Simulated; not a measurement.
# The cost of calculations on SnNH4OF

SnNH4OF (SMILES F.[H][O+]=[NH+][SnH-2]) has 8 atoms, and is taken here as neutral and with spin multiplicity 1. A run at the r²SCAN-D4/def2-SVP level (88 basis functions) took 1.4 s, on 1 thread of an Intel Xeon 6975P-C (Granite Rapids). Every run below took under ten seconds.

Neighbour distances include: Sn–N 2.03 Å, N–O 1.42 Å, Sn–H 1.89 Å, F–H 0.95 Å. No bond of normal length joins HF and SnNH3O, which come within 1.67 Å. Single points, computed with an electronic-structure code. Hardware for each run: 1 thread of an Intel Xeon 6975P-C (Granite Rapids).

| Method | Basis | Energy (hartree) | HOMO–LUMO gap (eV) | Wall time | Notes |
| --- | --- | --- | --- | --- | --- |
| r²SCAN-D4 | def2-SVP (88 functions) | −446.23654 | 2.67 | 1.4 s | no search from other starts; core potential |
| HF | STO-3G (46 functions) | −6191.10578 | – | 0.46 s |  |

No ratio is drawn from the two times, since the runs differ in settings.

The r²SCAN-D4/def2-SVP run was launched with `dft run input.yaml --threads 1 --pin off --max-ram 2610MiB --events-out events.jsonl --progress --plain --runs-dir runs`.

Times are wall-clock times, each measured once on a shared host, where other jobs can slow it. The program was a development build of December 2026, and later builds may differ in speed. Unless noted, its times include a search for a lower state from other starts. Results belong to these settings; their convergence is not shown here.
